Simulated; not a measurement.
# What PBE and PBE0 cost for CH8NSi

CH8NSi has 11 atoms, and is taken here as neutral and with spin multiplicity 2. A geometry optimisation at the PBE0-D4/def2-SVP level (86 basis functions) finished in 20 s, on 2 threads of an Arm Neoverse V2.

Neighbour distances at the start: Si–N 1.73 Å, Si–H 1.48 to 1.51 Å, N–H 1.01 Å, C–H 1.09 Å. No bond of normal length joins SiNH5 and CH3, which come within 2.32 Å. Geometry optimisation, run with an electronic-structure code. Settings: def2-SVP (86 functions); unrestricted. PBE0-D4 took 20 s on 2 threads of an Arm Neoverse V2. Result: energy −386.69056 hartree, dipole 1.38 D.

Neighbour distances at the start: Si–N 1.74 Å, Si–H 1.50 to 1.51 Å, N–H 1.02 Å, C–H 1.09 Å. No bond of normal length joins SiNH5 and CH3, which come within 2.37 Å. Geometry optimisation, computed with an electronic-structure code. Settings: def2-mTZVP (84 functions); unrestricted. PBE-D4 took 17 s on 2 threads of an Arm Neoverse V1. Result: energy −386.83938 hartree, dipole 1.65 D.

The PBE0-D4/def2-SVP run was launched with `dft run input.yaml --threads 2 --pin off --max-ram 3072MiB --backend cpu --events-out ev --progress --plain --runs-dir out`.

Each time is the wall time of a single run on a host shared with other jobs, which makes it rough. The times of the program are those of a development build of December 2026. Unless noted, its times include a search for a lower state from other starts. The results hold for the settings shown, and need not be converged.
